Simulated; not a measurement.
# SnSi2NH: results and run times by method

SnSi2NH has 5 atoms, and is taken here as neutral and with spin multiplicity 1. A run at the r²SCAN-D4/def2-SVP level (81 basis functions) took 0.70 s, on 2 threads of an Intel Xeon 6975P-C (Granite Rapids). Every run below took under ten seconds.

Neighbour distances include: Sn–Si 2.58 Å, Sn–N 1.99 Å, Si–Si 2.44 Å, Si–N 1.64 to 2.26 Å. Single points, computed with an electronic-structure code. Each one ran with 2 threads of an Intel Xeon 6975P-C (Granite Rapids).
- r²SCAN-D4 (def2-SVP, 81 functions; no search from other starts; core potential): 0.70 s; energy −848.37009 hartree, HOMO–LUMO gap 1.61 eV
- HF (STO-3G, 51 functions): 0.38 s; energy −6588.73495 hartree

No ratio is drawn from the two times, since the runs differ in settings.

The r²SCAN-D4/def2-SVP run was launched with `dft run input.yaml --threads 2 --pin off --max-ram 4350MiB --events-out events.jsonl --progress --plain --runs-dir runs`.

Each time is the wall time of a single run on a host shared with other jobs, which makes it rough. The times of the program are those of a development build of December 2026. Unless noted, its times include a search for a lower state from other starts. Results belong to these settings; their convergence is not shown here.
